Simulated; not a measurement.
# What PBE and PBE0 cost for P4S5

The system is a crystal of composition P4S5. A run at the PBE0 level (18 atoms, 4×2×2 k mesh) finished in 1.8 min, on 6 threads of an Intel Xeon 6975P-C (Granite Rapids).

Starting cell: 18 atoms, space group P2_1/m, edges of 6.389, 10.966 and 6.613 Å, angles of 90°, 115.6° and 90°, 23.20 Å³ per atom. Relaxations of cell and atoms, computed with an electronic-structure code. Settings: a 4×2×4 k mesh; no spin polarisation.
- PBE (plane waves to 420 eV with PAW): 89 s on 4 threads of an AMD EPYC 7R43 (Zen 3); relaxed volume 28.31 Å³/atom, gap 2.43 eV
- r²SCAN (plane waves to 500 eV with PAW (an earlier set)): 62 s on 6 threads of an Intel Xeon 6975P-C (Granite Rapids); relaxed volume 24.98 Å³/atom, gap 2.63 eV

No cost ratio is given, since the runs differ in hardware and settings.

Another cell: 18 atoms, space group P2_1/m, edges of 6.528, 11.313 and 6.774 Å, angles of 90°, 116° and 90°, 24.98 Å³ per atom. Single point with forces, stress, DOS, Bader charges, populations and fields on a grid, computed with an electronic-structure code. Settings: plane waves to 420 eV with PAW (an earlier set); a 4×2×2 k mesh; no spin polarisation. PBE0 took 1.8 min on 6 threads of an Intel Xeon 6975P-C (Granite Rapids). Result: gap 4.05 eV, pressure −0.6 GPa, largest force 0.281 eV/Å.

The PBE0 run was launched with `dft run input.yaml --threads 6 --pin off --max-ram 14336MiB --backend cpu --events-out ev --progress --plain --runs-dir out`.

Each time is the wall time of a single run on a host shared with other jobs, which makes it rough. The times of the program are those of a development build of December 2026. Gaps are read on the k mesh, which can miss the band edges. The results hold for the settings shown, and need not be converged.
